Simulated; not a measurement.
# Timings for Ba2Mo2Te: PBE and r²SCAN

The system is a crystal of composition Ba2Mo2Te. A run at the r²SCAN level (5 atoms, 12×12×12 k mesh) finished in 2.6 min, on 1 thread of an Arm Neoverse V1. Every run below took under five minutes.

Cell: 5 atoms, space group I4/mmm, edges of 11.184 Å, angles of 161.3°, 161.3° and 26.6°, 28.82 Å³ per atom. Single points with forces and stress, computed with an electronic-structure code. Settings: a 12×12×12 k mesh; no spin polarisation. Each run used 1 thread of an Arm Neoverse V1.
- PBE (plane waves to 420 eV with PAW; also bands on a path, DOS, Bader charges and populations): 3.2 min; no gap, pressure 0.0 GPa, largest force 0.002 eV/Å
- r²SCAN (plane waves to 500 eV with PAW): 2.6 min; no gap, pressure −0.3 GPa, largest force 0.148 eV/Å

No ratio is drawn from the two times, since the runs differ in settings.

The r²SCAN run was launched with `dft run input.yaml --threads 1 --pin off --max-ram 2560MiB --backend cpu --events-out ev --progress --plain --runs-dir out`.

Times are wall-clock times, each measured once on a shared host, where other jobs can slow it. The times of the program are those of a development build of December 2026. Results belong to these settings; their convergence is not shown here.
